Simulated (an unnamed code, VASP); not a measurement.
# Ga3AlN4: results and run times by method

The system is a crystal of composition Ga3AlN4. A relaxation of cell and atoms at the r²SCAN+rVV10 level (8 atoms, 6×6×8 k mesh) finished in 48 s in the unnamed code, on 4 threads of an Arm Neoverse V1.

Starting cell: 8 atoms, space group Cmmm, edges of 5.118, 5.118 and 2.955 Å, angles of 90°, 90° and 109.5°, 9.12 Å³ per atom. Relaxation of cell and atoms, computed with the unnamed code. Settings: plane waves to 500 eV with PAW; a 6×6×8 k mesh; no spin polarisation. r²SCAN+rVV10 took 48 s on 4 threads of an Arm Neoverse V1. Result: relaxed volume 9.05 Å³/atom, gap 1.55 eV.

The cell is the same as at the start above. Single point with forces, stress and fields on a grid, run with VASP 6.6.1. Settings: plane waves to 600 eV with PAW (Al, Ga_d, N); a 4×4×6 k mesh; no spin polarisation; PBEsol. Result: gap 0.86 eV, pressure 0.3 GPa, largest force 0.019 eV/Å.

The r²SCAN+rVV10 run was launched with `dft run input.yaml --threads 4 --pin off --max-ram 4608MiB --backend cpu --events-out ev --progress --plain --runs-dir out`.

Each time is the wall time of a single run on a shared host, where other jobs can slow it. The unnamed code was a development build of December 2026, and later builds may differ in speed. Gaps are read on the k mesh, which can miss the band edges. Results belong to these settings; their convergence is not shown here.
